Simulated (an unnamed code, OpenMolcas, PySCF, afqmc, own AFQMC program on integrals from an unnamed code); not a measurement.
# Timings for CH2N: PBE, CCSDT(Q) and more

CH2N has 4 atoms, and is taken here as neutral and with spin multiplicity 4, which need not be its ground state. A run at the CCSDT(Q)/cc-pVTZ level (88 basis functions) finished in 12 s in the unnamed code, on one NVIDIA H100 GPU and 2 threads of an AMD EPYC 7R13 (Zen 3).

Neighbour distances: C–N 1.48 Å, C–H 1.09 Å. Single points, computed with the unnamed code. Settings: unrestricted.

| Method | Basis | Energy (hartree) | Correlation energy (hartree) | Dipole (D) | Wall time | Hardware | Notes |
| --- | --- | --- | --- | --- | --- | --- | --- |
| PBE | cc-pVTZ (88 functions) | −93.74916 | – | – | 2.2 s | 1 × NVIDIA H100 + 2 threads, AMD EPYC 7R13 (Zen 3) |  |
| r²SCAN | cc-pVTZ (88 functions) | −93.82570 | – | 1.70 | 1.5 s | 1 × NVIDIA H100 + 2 threads, AMD EPYC 7R13 (Zen 3) | also forces |
| HF | cc-pVTZ (88 functions) | −93.37569 | – | – | 0.33 s | 1 thread, AMD EPYC 7R13 (Zen 3) |  |
| B3LYP | cc-pVTZ (88 functions) | −93.87682 | – | – | 1.5 s | 1 × NVIDIA H100 + 2 threads, AMD EPYC 7R13 (Zen 3) |  |
| PBE0 | cc-pVTZ (88 functions) | −93.76297 | – | 1.69 | 2.4 s | 1 × NVIDIA H100 + 2 threads, AMD EPYC 7R13 (Zen 3) | also forces |
| ωB97M-V | cc-pVTZ (88 functions) | −93.82871 | – | 1.67 | 1.6 s | 1 × NVIDIA H100 + 2 threads, AMD EPYC 7R13 (Zen 3) | also forces |
| PBE-QIDH | cc-pVTZ (88 functions) | −93.74519 | – | – | 2.5 s | 1 × NVIDIA H100 + 2 threads, AMD EPYC 7R13 (Zen 3) | 2 frozen orbitals |
| MP2 | cc-pVDZ (38 functions) | −93.56201 | −0.21077 | – | 0.15 s | 1 thread, Arm Neoverse V2 | no frozen orbitals |
| RPA@PBE | cc-pVTZ (88 functions) | −93.85197 | −0.49615 | – | 2.6 s | 1 × NVIDIA H100 + 2 threads, AMD EPYC 7R13 (Zen 3) | 2 frozen orbitals |
| CCSD(T) | cc-pVTZ (88 functions) | −93.68229 | −0.30660 | – | 2.9 s | 1 × NVIDIA H100 + 2 threads, AMD EPYC 7R13 (Zen 3) | 2 frozen orbitals; also forces |
| CCSD(T) | def2-QZVPP (174 functions) | −93.70691 | −0.32370 | – | 36 s | 4 threads, AMD EPYC 7571 | 2 frozen orbitals |
| CCSDT(Q) | cc-pVTZ (88 functions) | −93.68358 | −0.30788 | – | 12 s | 1 × NVIDIA H100 + 2 threads, AMD EPYC 7R13 (Zen 3) | 2 frozen orbitals |

No ratio to PBE/cc-pVTZ is drawn for the higher levels, because of different hardware or settings or searches for a lower state. CCSDT(Q)/cc-pVTZ lies 1.29 millihartree below CCSD(T)/cc-pVTZ. A busy host probably lengthened the run of PBE/cc-pVTZ.

The geometry is the same as above. Single point, run with afqmc (an in-house AFQMC program). Settings: cc-pVDZ (38 functions); unrestricted; 11 correlated electrons; integrals made beforehand. AFQMC/HF (phaseless, with the HF trial state; statistical error 2.42 millihartree) result: energy −93.60147 hartree.

Another geometry was used too. Neighbour distances: C–N 1.24 Å, C–H 1.10 Å. Single points, computed with PySCF 2.14.0. Settings: STO-3G (12 functions); unrestricted. Hardware for each run: 1 thread of an AMD EPYC 9R45 (Zen 5).

| Method | Energy (hartree) | Correlation energy (hartree) | Dipole (D) | Notes |
| --- | --- | --- | --- | --- |
| PBE | −92.41997 | – | 1.73 |  |
| r²SCAN | −92.51017 | – | 1.73 |  |
| PBE0 | −92.45263 | – | 1.72 |  |
| B2PLYP | −92.40773 | – | – | 2 frozen orbitals |
| MP2 | −92.12522 | −0.04185 | – | 2 frozen orbitals |
| CISD | −92.14549 | −0.06212 | – | 2 frozen orbitals |
| CCSD(T) | −92.14732 | −0.06395 | – | 2 frozen orbitals |
| CCSDT | −92.14749 | −0.06412 | – | 2 frozen orbitals |

No ratio to PBE is drawn for the higher levels, because of a very short run. CCSDT lies 0.17 millihartree below CCSD(T).

Another geometry was used too. Neighbour distances: C–N 1.21 Å, C–H 1.10 Å. Single points, computed with OpenMolcas 26.06. Settings: STO-3G (12 functions). Hardware for each run: 1 thread of an Arm Neoverse V1.

| Method | Energy (hartree) | Dipole (D) | Notes |
| --- | --- | --- | --- |
| PBE | −92.39986 | 1.77 | unrestricted |
| r²SCAN | −92.48977 | 1.79 | unrestricted |
| HF | −92.06121 | 1.68 | unrestricted |
| B3LYP | −92.52388 | 1.78 | unrestricted |
| CCSD(T) | −92.12515 | – | 2 frozen orbitals; restricted open-shell |

The CCSDT(Q)/cc-pVTZ run was launched with `dft run in.yaml --threads 2 --pin off --events-out ev --progress --plain --max-ram 16896MiB --backend cuda --devices 0, --max-vram 18GiB`.

Times are wall-clock times, each measured once on a host shared with other jobs, which makes it rough. Other jobs may have used the GPU too. The times of the unnamed code are those of a development build of December 2026. Unless noted, its times include a search for a lower state from other starts. The results hold for the settings shown, and need not be converged.
